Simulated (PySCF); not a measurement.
# What mPW1PW91 and B3LYP cost for C9H8S

C9H8S (SMILES Cc1ccc2sccc2c1) has 18 atoms, and is taken here as neutral and with spin multiplicity 1. A run at the B3LYP/def2-SVP level (184 basis functions) finished in 24 s in PySCF, on 1 thread of an Intel Xeon Platinum 8375C (Ice Lake). Every run below took under five minutes.

Neighbour distances: C–S 1.73 to 1.74 Å, C–C 1.35 to 1.50 Å, C–H 1.07 to 1.09 Å. NMR calculation with field gradients, run with PySCF 2.14.0 (with in-house routines). Settings: pcSseg-1 (217 functions); density fitting; continuum solvent, benzene. mPW1PW91 took 66 s on 1 thread of an Intel Xeon Platinum 8375C (Ice Lake). Result: mean C shielding 63.2 ppm, mean H shielding 25.91 ppm, HOMO–LUMO gap 5.57 eV.

The geometry is the same as above. Single point, computed with PySCF 2.14.0 (with in-house routines). Settings: def2-SVP (184 functions); density fitting; continuum solvent, benzene. B3LYP took 24 s on 1 thread of an Intel Xeon Platinum 8375C (Ice Lake). Result: energy −745.61509 hartree, HOMO–LUMO gap 5.22 eV, dipole 0.84 D.

Each time is the wall time of a single run on a shared host, where other jobs can slow it. Results belong to these settings; their convergence is not shown here.
